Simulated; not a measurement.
# What PBE and PBE0 cost for C2H8OSn

C2H8OSn has 12 atoms, and is taken here as neutral and with spin multiplicity 3, which need not be its ground state. A run at the PBE0-D4/def2-TZVP level (191 basis functions) needed 9.0 s, on 4 threads of an Arm Neoverse V2. Every run below took under ten seconds.

Neighbour distances include: Sn–O 2.02 Å, Sn–C 2.15 Å, C–O 1.41 Å, Sn–H 1.74 Å. Single points, run with an electronic-structure code. Settings: def2-TZVP (191 functions); unrestricted; no search from other starts; core potential. Each one ran with 4 threads of an Arm Neoverse V2.
- PBE-D4 (started from an earlier run): 3.6 s; energy −370.21504 hartree
- r²SCAN-D4 (started from an earlier run): 8.5 s; energy −370.39713 hartree
- PBE0-D4: 9.0 s; energy −370.22844 hartree

No ratio to PBE-D4 is drawn for r²SCAN-D4 or PBE0-D4, because of different settings or a start from an earlier run.

The PBE0-D4 run was launched with `dft run in.yaml --threads 4 --pin off --events-out ev --progress --plain --max-ram 3916MiB`.

Times are wall-clock times, each measured once on a shared host, where other jobs can slow it. The program was a development build of December 2026, and later builds may differ in speed. The results hold for the settings shown, and need not be converged.
